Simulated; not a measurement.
# AlSi2HF at 2 levels of theory: results, times and hardware

AlSi2HF has 5 atoms, and is taken here with a charge of −1 and with spin multiplicity 1. A run at the r²SCAN-D4/def2-SVPD level (103 basis functions) took 4.8 s, on 1 thread of an Arm Neoverse V1. Every run below took under ten seconds.

Neighbour distances: Si–Si 2.18 Å, Al–Si 2.43 Å, Al–F 1.76 Å. No bond of normal length joins AlSi2F and H, which come within 2.36 Å. Single points, run with an electronic-structure code. Hardware for each run: 1 thread of an Arm Neoverse V1.

| Method | Basis | Energy (hartree) | Wall time | Notes |
| --- | --- | --- | --- | --- |
| r²SCAN-D4 | def2-SVPD (103 functions) | −921.36156 | 4.8 s | no search from other starts |
| HF | STO-3G (33 functions) | −908.30697 | 0.40 s |  |

No ratio is drawn from the two times, since the runs differ in settings.

The r²SCAN-D4/def2-SVPD run was launched with `dft run input.yaml --threads 1 --pin off --max-ram 2610MiB --events-out events.jsonl --progress --plain --runs-dir runs`.

Times are wall-clock times, each measured once on a host shared with other jobs, which makes it rough. The times of the program are those of a development build of December 2026. Unless noted, its times include a search for a lower state from other starts. Results belong to these settings; their convergence is not shown here.
